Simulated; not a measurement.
# Si55O108: results and run times by method

The system is a supercell of composition Si55O108 with a charge of +1 per cell. A run at the HSE06 level (163 atoms, 1×1×1 shifted k mesh) needed 2.6 min, on one NVIDIA GB200 GPU and 8 threads of an Arm Neoverse V2. Every run below took under five minutes.

Cell: 163 atoms, edges of 14.852, 14.852 and 10.886 Å, angles of 90°, 90° and 120°, 12.76 Å³ per atom. Single point with forces, populations and analysis of states, computed with an electronic-structure code. Settings: plane waves to 420 eV with PAW; a 1×1×1 shifted k mesh; spin-polarised; symmetry off. HSE06 took 2.6 min on one NVIDIA GB200 GPU and 8 threads of an Arm Neoverse V2. Result: gap 3.00 eV, largest force 0.840 eV/Å, net moment 1.00 μB.

The forces show that the atoms are well away from equilibrium.

Starting cell: 163 atoms, edges of 14.852, 14.852 and 10.886 Å, angles of 90°, 90° and 120°, 12.76 Å³ per atom. Its atoms' positions may differ from those above. Relaxation of the atoms, run with an electronic-structure code. Further output: populations. Settings: plane waves to 420 eV with PAW; a 1×1×1 shifted k mesh; spin-polarised; symmetry off. PBEsol took 33 s on one NVIDIA GB200 GPU and 8 threads of an Arm Neoverse V2. Result: gap 1.46 eV, net moment 1.00 μB.

The HSE06 run was launched with `dft run in.yaml --threads 8 --pin off --max-ram 118750MiB --runs-dir r --events-out ev --progress --plain --backend cuda --devices 0, --max-vram 170GiB`.

Each time is the wall time of a single run on a shared host, where other jobs can slow it. Other jobs may have used the GPU too. The times of the program are those of a development build of December 2026. With spin, its times can include a search for a lower state. Gaps lie between the cell's highest filled and lowest empty level on the k mesh. The results hold for the settings shown, and need not be converged.
